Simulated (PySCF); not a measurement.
# The cost of calculations on C10H18O

C10H18O (SMILES CC12CCC(C1)C(C)(C)C2O) has 29 atoms, and is taken here as neutral and with spin multiplicity 1. An NMR calculation at the B3LYP/pcSseg-1 level (277 basis functions) took 82 s in PySCF, on 1 thread of an Arm Neoverse V1.

Neighbour distances: C–O 1.40 Å, C–C 1.51 to 1.58 Å, O–H 0.96 Å, C–H 1.10 Å. NMR calculations, computed with PySCF 2.14.0 (with in-house routines). Settings: pcSseg-1 (277 functions); density fitting. Each one ran with 1 thread of an Arm Neoverse V1.

| Method | Mean C shielding (ppm) | Mean H shielding (ppm) | HOMO–LUMO gap (eV) | Wall time | Notes |
| --- | --- | --- | --- | --- | --- |
| B3LYP | 138.5 | 30.25 | 7.79 | 82 s |  |
| PBE0 | 145.0 | 30.15 | 8.32 | 82 s | also field gradients |

No ratio is drawn from the two times, since the runs differ in settings.

Each time is the wall time of a single run on a host shared with other jobs, which makes it rough. The results hold for the settings shown, and need not be converged.
